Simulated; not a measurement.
# The cost of calculations on Mg7CdAl15O32

The system is a supercell of composition Mg7CdAl15O32 with a charge of +1 per cell. A run at the r²SCAN level (55 atoms, 1×1×1 shifted k mesh) finished in 19 s, on one NVIDIA H100 GPU and 2 threads of an AMD EPYC 7R13 (Zen 3).

Cell: 55 atoms, edges of 8.106 Å, angles of 90°, 9.68 Å³ per atom. Single point with forces, populations, fields on a grid and analysis of states, computed with an electronic-structure code. Settings: plane waves to 500 eV with PAW; a 1×1×1 shifted k mesh; no spin polarisation; symmetry off. r²SCAN took 19 s on one NVIDIA H100 GPU and 2 threads of an AMD EPYC 7R13 (Zen 3). Result: gap 0.03 eV, largest force 0.135 eV/Å.

Starting cell: 55 atoms, edges of 8.106 Å, angles of 90°, 9.68 Å³ per atom. Its atoms' positions may differ from those above. Relaxation of the atoms, computed with an electronic-structure code. Further output: populations. Settings: plane waves to 420 eV with PAW; a 1×1×1 shifted k mesh; no spin polarisation; symmetry off. PBEsol took 57 s on one NVIDIA H100 GPU and 2 threads of an AMD EPYC 7R13 (Zen 3). Result: gap 0.04 eV.

The r²SCAN run was launched with `dft run in.yaml --threads 2 --pin off --max-ram 20900MiB --runs-dir r --events-out ev --progress --plain --backend cuda --devices 0, --max-vram 18GiB`.

Times are wall-clock times, each measured once on a host shared with other jobs, which makes it rough. Other jobs may have used the GPU too. The times of the program are those of a development build of December 2026. Gaps lie between the cell's highest filled and lowest empty level on the k mesh. The 1×1×1 mesh is coarse, and a denser one would cost more. Results belong to these settings; their convergence is not shown here.
